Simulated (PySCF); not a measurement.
# What PW91 and PBE0 cost for C6H5NO2

C6H5NO2 (SMILES O=COc1ccncc1) has 14 atoms, and is taken here as neutral and with spin multiplicity 1. An NMR calculation at the PBE0/pcSseg-1 level (178 basis functions) needed 29 s in PySCF, on 1 thread of an Arm Neoverse V1. Every run below took under a minute.

Neighbour distances: C–O 1.19 to 1.39 Å, C–N 1.32 Å, C–C 1.38 to 1.39 Å, C–H 1.08 to 1.10 Å. NMR calculations, run with PySCF 2.14.0 (with in-house routines). Settings: density fitting. Each run used 1 thread of an Arm Neoverse V1.
- PW91 (MINI, 50 functions; continuum solvent, benzene; also field gradients and a triplet excitation): 12 s; mean C shielding 107.8 ppm, mean H shielding 21.02 ppm, HOMO–LUMO gap 3.14 eV
- CAM-B3LYP (IGLO-II, 228 functions; continuum solvent, benzene): 37 s; mean C shielding 37.4 ppm, mean H shielding 23.74 ppm, HOMO–LUMO gap 9.04 eV
- PBE0 (pcSseg-1, 178 functions; also field gradients and fields on a grid): 29 s; mean C shielding 39.8 ppm, mean H shielding 23.20 ppm, HOMO–LUMO gap 6.36 eV

No ratio to PW91/MINI is drawn for CAM-B3LYP/IGLO-II or PBE0/pcSseg-1, since the runs differ in settings.

Times are wall-clock times, each measured once on a host shared with other jobs, which makes it rough. The results hold for the settings shown, and need not be converged.
